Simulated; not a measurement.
# What PBE and CCSD(T) cost for CH2OTe

CH2OTe has 5 atoms, and is taken here as neutral and with spin multiplicity 1. A run at the CCSD(T)/def2-TZVPP level (140 basis functions) finished in 4.8 s, on 2 threads of an AMD EPYC 9R45 (Zen 5).

Neighbour distances: C–Te 1.97 Å, C–O 1.32 Å, O–H 0.97 Å, C–H 1.09 Å. Single points, computed with an electronic-structure code. Settings: def2-TZVPP (140 functions); core potential. Each one ran with 2 threads of an AMD EPYC 9R45 (Zen 5).

| Method | Energy (hartree) | Correlation energy (hartree) | HOMO–LUMO gap (eV) | Wall time | Notes |
| --- | --- | --- | --- | --- | --- |
| PBE-D4 | −382.44980 | – | – | 0.50 s |  |
| r²SCAN-D4 | −382.62266 | – | – | 0.90 s |  |
| B3LYP-D4 | −382.67300 | – | – | 0.65 s |  |
| PBE0-D4 | −382.46149 | – | 3.90 | 0.60 s |  |
| ωB97M-V | −382.50541 | – | – | 1.7 s |  |
| CCSD(T) | −381.78275 | −0.87517 | – | 4.8 s | 6 frozen orbitals |

With matching settings and hardware, CCSD(T) took about 2.8 times as long as ωB97M-V.

The CCSD(T) run was launched with `dft run in.yaml --threads 2 --pin off --events-out ev --progress --plain --max-ram 4352MiB`.

Times are wall-clock times, each measured once on a host shared with other jobs, which makes it rough. The times of the program are those of a development build of December 2026. Unless noted, its times include a search for a lower state from other starts. Results belong to these settings; their convergence is not shown here.
